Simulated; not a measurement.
# CHCaFO: results and run times by method

CHCaFO has 5 atoms, and is taken here as neutral and with spin multiplicity 1. A run at the CCSD(T)/def2-TZVPP level (143 basis functions) finished in 48 s, on 1 thread of an Arm Neoverse V2. Every run below took under a minute.

Neighbour distances: Ca–F 1.97 Å, Ca–C 2.82 Å, C–O 1.12 Å, Ca–H 2.05 Å. Single points, run with an electronic-structure code. Hardware for each run: 1 thread of an Arm Neoverse V2.
- PBE0 (def2-TZVPD, 162 functions; also forces): 4.8 s; energy −891.08870 hartree, HOMO–LUMO gap 3.15 eV, dipole 5.29 D
- CCSD(T) (def2-TZVPP, 143 functions; 8 frozen orbitals): 48 s; energy −890.54396 hartree, correlation energy −0.88405 hartree

No cost ratio is given, since the runs differ in settings.

The CCSD(T)/def2-TZVPP run was launched with `dft run input.yaml --threads 1 --pin off --max-ram 2610MiB --events-out events.jsonl --progress --plain --runs-dir runs`.

Each time is the wall time of a single run on a shared host, where other jobs can slow it. The times of the program are those of a development build of December 2026. Unless noted, its times include a search for a lower state from other starts. Results belong to these settings; their convergence is not shown here.
